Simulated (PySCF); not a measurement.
# How long does B3LYP take for C5H11BS2?

C5H11BS2 (SMILES CCCC1CSBS1) has 19 atoms, and is taken here as neutral and with spin multiplicity 1. An NMR calculation at the B3LYP/pcSseg-1 level (205 basis functions) finished in 63 s in PySCF, on 1 thread of an Arm Neoverse N1.

Neighbour distances include: C–S 1.83 to 1.85 Å, B–S 1.79 Å, C–C 1.52 to 1.53 Å, C–H 1.10 Å. NMR calculations, computed with PySCF 2.14.0 (with in-house routines). Settings: pcSseg-1 (205 functions); density fitting. Each one ran with 1 thread of an Arm Neoverse N1.

| Method | Mean C shielding (ppm) | Mean H shielding (ppm) | HOMO–LUMO gap (eV) | Wall time | Notes |
| --- | --- | --- | --- | --- | --- |
| B3LYP | 141.8 | 29.24 | 5.83 | 63 s |  |
| PBE0 | 148.5 | 28.99 | 6.20 | 67 s | continuum solvent, water |

No ratio is drawn from the two times, since the runs differ in settings.

Each time is the wall time of a single run on a shared host, where other jobs can slow it. The results hold for the settings shown, and need not be converged.
